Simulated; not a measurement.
# Timings for CHBNSe: r²SCAN and PBE0

CHBNSe (SMILES C#[N+]B=[Se]) has 5 atoms, and is taken here with a charge of +1 and with spin multiplicity 3, which need not be its ground state. A run at the PBE0/def2-TZVPD level (177 basis functions) took 95 s, on 1 thread of an AMD EPYC (Zen 3).

Neighbour distances: B–Se 1.72 Å, C–N 1.16 Å, B–N 1.41 Å, C–H 1.08 Å. Single point, computed with an electronic-structure code. Settings: def2-TZVPD (177 functions); unrestricted. PBE0 took 95 s on 1 thread of an AMD EPYC (Zen 3). Result: energy −2519.07412 hartree.

Another geometry was used too. Neighbour distances: B–Se 1.70 Å, C–N 1.16 Å, B–N 1.36 Å, C–H 1.06 Å. Single point, computed with an electronic-structure code. Settings: def2-SVP (79 functions); unrestricted; no search from other starts. r²SCAN-D4 took 25 s on 1 thread of an AMD EPYC (Zen 3). Result: energy −2519.00672 hartree.

The PBE0/def2-TZVPD run was launched with `dft run input.yaml --threads 1 --pin off --max-ram 2610MiB --events-out events.jsonl --progress --plain --runs-dir runs`.

Times are wall-clock times, each measured once on a shared host, where other jobs can slow it. The program was a development build of December 2026, and later builds may differ in speed. Unless noted, its times include a search for a lower state from other starts. Results belong to these settings; their convergence is not shown here.
